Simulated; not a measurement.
# How long does PBE0 take for C4H4ClF3?

C4H4ClF3 (SMILES CC(Cl)=CC(F)(F)F) has 12 atoms, and is taken here as neutral and with spin multiplicity 3, which need not be its ground state. A run at the PBE0/def2-SVPD level (208 basis functions) took 7.2 s, on 4 threads of an Arm Neoverse V1. Every run below took under ten seconds.

Neighbour distances: C–Cl 1.74 Å, C–F 1.33 to 1.34 Å, C–C 1.34 to 1.50 Å, C–H 1.09 to 1.10 Å. Single point, computed with an electronic-structure code. Settings: def2-SVPD (208 functions); unrestricted. PBE0 took 7.2 s on 4 threads of an Arm Neoverse V1. Result: energy −913.34802 hartree.

Another geometry was used too. Neighbour distances: C–Cl 1.72 Å, C–F 1.34 to 1.35 Å, C–C 1.33 to 1.49 Å, C–H 1.08 to 1.09 Å. Single point, computed with an electronic-structure code. Settings: def2-SVP (136 functions); unrestricted; no search from other starts. r²SCAN-D4 took 3.3 s on 4 threads of an Arm Neoverse V1. Result: energy −913.68550 hartree.

The PBE0/def2-SVPD run was launched with `dft run input.yaml --threads 4 --pin off --max-ram 7830MiB --events-out events.jsonl --progress --plain --runs-dir runs`.

Each time is the wall time of a single run on a host shared with other jobs, which makes it rough. The times of the program are those of a development build of December 2026. Unless noted, its times include a search for a lower state from other starts. The results hold for the settings shown, and need not be converged.
